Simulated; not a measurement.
# PdAg2 at 8 levels of theory: results, times and hardware

PdAg2 has 3 atoms, and is taken here with a charge of −1 and with spin multiplicity 2. A run at the CCSD(T)/def2-TZVPD level (120 basis functions) finished in 83 s, on 4 threads of an Arm Neoverse V1, building on an earlier run. Every run below took under five minutes.

Neighbour distances: Pd–Ag 2.63 to 2.64 Å. Single points, computed with an electronic-structure code. Settings: unrestricted; no search from other starts. Each run used 4 threads of an Arm Neoverse V1.

| Method | Basis | Energy (hartree) | Correlation energy (hartree) | Wall time | Notes |
| --- | --- | --- | --- | --- | --- |
| PBE-D4 | def2-TZVPD (120 functions) | −422.02227 | – | 6.0 s | core potential; started from an earlier run |
| r²SCAN-D4 | def2-TZVPD (120 functions) | −422.10164 | – | 8.0 s | core potential; started from an earlier run; also forces |
| HF | STO-3G (81 functions) | −15182.38767 | – | 43 s |  |
| B3LYP-D4 | def2-TZVPD (120 functions) | −422.12985 | – | 7.5 s | core potential; started from an earlier run |
| CAM-B3LYP-D4 | def2-TZVPD (120 functions) | −421.84825 | – | 8.0 s | core potential; started from an earlier run |
| ωB97M-V | def2-TZVPD (120 functions) | −421.72946 | – | 37 s | core potential; started from an earlier run |
| PBE-QIDH | def2-TZVPD (120 functions) | −421.53526 | – | 8.0 s | no frozen orbitals; core potential; started from an earlier run |
| CCSD(T) | def2-TZVPD (120 functions) | −420.72146 | −1.40676 | 83 s | no frozen orbitals; core potential; started from an earlier run |

No ratio to PBE-D4/def2-TZVPD is drawn for the higher levels, because of different settings or a start from an earlier run. The highest filled level lies above zero in at least one run, where the extra charge is then held only by the finite basis. ⟨S²⟩ of the unrestricted determinant reaches 3.82, against 0.75 for a pure spin state.

The CCSD(T)/def2-TZVPD run was launched with `dft run in.yaml --threads 4 --pin off --events-out ev --progress --plain --max-ram 3916MiB`.

Times are wall-clock times, each measured once on a shared host, where other jobs can slow it. The times of the program are those of a development build of December 2026. Results belong to these settings; their convergence is not shown here.
